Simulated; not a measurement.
# GeH2Cl at 13 levels of theory: results, times and hardware

GeH2Cl has 4 atoms, and is taken here as neutral and with spin multiplicity 2. A run at the CCSDT(Q)/cc-pVDZ level (55 basis functions) took 58 s, on 1 thread of an Arm Neoverse V1. Every run below took under a minute.

Neighbour distances: Ge–Cl 2.21 Å. No bond of normal length joins GeCl, H and H, which come within 0.81 Å. Single points, run with an electronic-structure code.

| Method | Basis | Energy (hartree) | Correlation energy (hartree) | Wall time | Hardware | Notes |
| --- | --- | --- | --- | --- | --- | --- |
| PBE | cc-pVDZ (55 functions) | −2537.80032 | – | 3.1 s | 1 thread, Arm Neoverse V1 | unrestricted |
| B97M-V | cc-pVDZ (55 functions) | −2537.78831 | – | 14 s | 1 thread, Arm Neoverse V1 | unrestricted |
| r²SCAN | cc-pVDZ (55 functions) | −2538.25723 | – | 8.0 s | 1 thread, Arm Neoverse V1 | unrestricted |
| HF | cc-pVDZ (55 functions) | −2535.92389 | – | 2.9 s | 1 thread, Arm Neoverse V1 | unrestricted |
| B3LYP | cc-pVDZ (55 functions) | −2538.37062 | – | 4.5 s | 1 thread, Arm Neoverse V1 | unrestricted |
| PBE0 | cc-pVDZ (55 functions) | −2537.88780 | – | 3.8 s | 1 thread, Arm Neoverse V1 | unrestricted |
| ωB97M-V | cc-pVDZ (55 functions) | −2538.15415 | – | 18 s | 1 thread, Arm Neoverse V1 | unrestricted |
| B2PLYP | cc-pVDZ (55 functions) | −2537.73322 | – | 5.5 s | 1 thread, Arm Neoverse V1 | 19 frozen orbitals; unrestricted |
| RPA@PBE | cc-pVDZ (55 functions) | −2536.30103 | −0.40696 | 6.0 s | 1 thread, Arm Neoverse V1 | 19 frozen orbitals; unrestricted |
| SC-NEVPT2(3,5) | cc-pVDZ (55 functions) | −2536.15217 | – | 5.5 s | 1 thread, Arm Neoverse V1 | frozen core; restricted open-shell |
| CCSD(T) | cc-pVDZ (55 functions) | −2536.18877 | −0.26488 | 11 s | 1 thread, Arm Neoverse V1 | 19 frozen orbitals; unrestricted |
| CCSD(T) | cc-pVTZ (105 functions) | −2536.36407 | −0.35272 | 4.3 s | 1 × NVIDIA H100 + 2 threads, AMD EPYC 7R13 (Zen 3) | 19 frozen orbitals; restricted open-shell |
| CCSDT(Q) | cc-pVDZ (55 functions) | −2536.19032 | −0.26642 | 58 s | 1 thread, Arm Neoverse V1 | 19 frozen orbitals; unrestricted |
| full CI | STO-3G (29 functions) | −2507.40532 | – | 10 s | 1 thread, Arm Neoverse V1 | 14 frozen orbitals; restricted open-shell; also forces |

No ratio to PBE/cc-pVDZ is drawn for the higher levels, because of different hardware or settings or searches for a lower state. CCSDT(Q)/cc-pVDZ lies 1.55 millihartree below CCSD(T)/cc-pVDZ.

The CCSDT(Q)/cc-pVDZ run was launched with `dft run in.yaml --threads 1 --pin off --events-out ev --progress --plain --max-ram 2393MiB`.

Each time is the wall time of a single run on a host shared with other jobs, which makes it rough. Other jobs may have used the GPU too. The times of the program are those of a development build of December 2026. Unless noted, its times include a search for a lower state from other starts. The results hold for the settings shown, and need not be converged.
